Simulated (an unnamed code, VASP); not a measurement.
# Timings for TiHg: PBE and more

The system is a crystal of composition TiHg.

Starting cell: 2 atoms, space group Pm-3m, edges of 3.336 Å, angles of 90°, 18.56 Å³ per atom. Relaxations of cell and atoms, computed with the unnamed code. Settings: a 10×10×10 k mesh; no spin polarisation.
- PBE (plane waves to 420 eV with PAW; also fields on a grid): 22 s on 1 thread of an Intel Xeon Platinum 8259CL (Cascade Lake); relaxed volume 18.89 Å³/atom, gap 0.09 eV
- r²SCAN (plane waves to 500 eV with PAW): 13 s on 1 thread of an Intel Xeon 6975P-C (Granite Rapids); relaxed volume 18.47 Å³/atom, gap 0.21 eV

No ratio is drawn from the two times, since the runs differ in hardware and settings.

Another cell: 2 atoms, space group Pm-3m, edges of 3.382 Å, angles of 90°, 19.34 Å³ per atom. Single point with populations, computed with VASP 6.6.1. Settings: plane waves to 400 eV with PAW (Hg, Ti_sv); a 5×5×5 k mesh; spin-polarised; HSE06 with 1 MPI rank on an Intel Xeon 6975P-C (Granite Rapids). Result: gap 0.43 eV, pressure −5.0 GPa.

HSE06 includes a first step with PBE.

Each step of the HSE06 run was launched with `mpirun -np 1 vasp_std > vasp.out`.

Times are wall-clock times, each measured once on a host shared with other jobs, which makes it rough. The times of the unnamed code are those of a development build of December 2026. Gaps are read on the k mesh, which can miss the band edges. The results hold for the settings shown, and need not be converged.
